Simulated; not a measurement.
# The cost of calculations on ZnGeSi2H2

ZnGeSi2H2 has 6 atoms, and is taken here as neutral and with spin multiplicity 1. A run at the r²SCAN-D4/def2-SVP level (109 basis functions) took 3.3 s, on 2 threads of an Arm Neoverse V2. Every run below took under ten seconds.

Neighbour distances: Ge–Si 2.37 to 2.46 Å, Zn–Si 2.41 to 2.50 Å, Si–H 1.55 Å. No bond of normal length joins ZnGeSi2H and H, which come within 2.10 Å. Single points, computed with an electronic-structure code. Hardware for each run: 2 threads of an Arm Neoverse V2.

| Method | Basis | Energy (hartree) | HOMO–LUMO gap (eV) | Wall time | Notes |
| --- | --- | --- | --- | --- | --- |
| r²SCAN-D4 | def2-SVP (109 functions) | −4435.71189 | 1.81 | 3.3 s | no search from other starts |
| HF | STO-3G (56 functions) | −4381.21005 | – | 2.9 s |  |

No ratio is drawn from the two times, since the runs differ in settings.

The r²SCAN-D4/def2-SVP run was launched with `dft run input.yaml --threads 2 --pin off --max-ram 4350MiB --events-out events.jsonl --progress --plain --runs-dir runs`.

Each time is the wall time of a single run on a shared host, where other jobs can slow it. The program was a development build of December 2026, and later builds may differ in speed. Unless noted, its times include a search for a lower state from other starts. Results belong to these settings; their convergence is not shown here.
